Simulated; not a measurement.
# C3H8Ca: results and run times by method

C3H8Ca has 12 atoms, and is taken here as neutral and with spin multiplicity 1. A run at the r²SCAN-D4/def2-SVP level (106 basis functions) took 2.8 s, on 2 threads of an Arm Neoverse V1.

Neighbour distances: Ca–C 2.73 to 2.93 Å, C–C 1.51 Å, Ca–H 2.06 to 2.20 Å, C–H 1.09 to 1.15 Å. Single points, run with an electronic-structure code. Each run used 2 threads of an Arm Neoverse V1.
- r²SCAN-D4 (def2-SVP, 106 functions; no search from other starts): 2.8 s; energy −796.36437 hartree
- HF (STO-3G, 36 functions): 0.18 s; energy −786.78026 hartree

No cost ratio is given, since the runs differ in settings.

The r²SCAN-D4/def2-SVP run was launched with `dft run input.yaml --threads 2 --pin off --max-ram 4350MiB --events-out events.jsonl --progress --plain --runs-dir runs`.

Times are wall-clock times, each measured once on a host shared with other jobs, which makes it rough. The program was a development build of December 2026, and later builds may differ in speed. Unless noted, its times include a search for a lower state from other starts. The results hold for the settings shown, and need not be converged.
